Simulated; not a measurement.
The cost of calculations on C6H17NW

C6H17NW has 25 atoms, and is taken here as neutral and with spin multiplicity 1. A run at the RPA@PBE/def2-TZVP level (359 basis functions) took 4.4 s, on one NVIDIA H100 GPU and 2 threads of an AMD EPYC 7R13 (Zen 3), building on an earlier run. Every run below took under ten seconds.

Neighbour distances include: W–N 1.73 Å, W–C 2.14 to 2.19 Å, C–N 1.42 Å, C–C 1.52 Å. Single points, computed with an electronic-structure code. Settings: def2-TZVP (359 functions); no search from other starts; core potential; started from an earlier run. Hardware for each run: one NVIDIA H100 GPU and 2 threads of an AMD EPYC 7R13 (Zen 3).

Method     Energy (hartree)  Correlation energy (hartree)  HOMO–LUMO gap (eV)  Dipole (D)  Wall time  Notes
PBE-D4     −360.47508        –                             2.46                –           1.9 s
r²SCAN-D4  −360.68291        –                             2.85                –           2.1 s
B3LYP-D4   −360.89308        –                             4.13                1.70        2.7 s      also forces
PBE0-D4    −360.45667        –                             4.57                –           2.0 s
B2PLYP     −360.38555        –                             –                   –           2.8 s      7 frozen orbitals
MP2        −359.69874        −1.71323                      –                   –           2.1 s      7 frozen orbitals
RPA@PBE    −360.57886        −2.69467                      –                   –           4.4 s      7 frozen orbitals

No ratio to PBE-D4 is drawn for the higher levels, because of different settings or a start from an earlier run.

The RPA@PBE run was launched with:
    dft run in.yaml --threads 2 --pin off --events-out ev --progress --plain --max-ram 22528MiB --backend cuda --devices 0, --max-vram 18GiB

Times are wall-clock times, each measured once on a shared host, where other jobs can slow it. Other jobs may have used the GPU too. The program was a development build of December 2026, and later builds may differ in speed. Results belong to these settings; their convergence is not shown here.
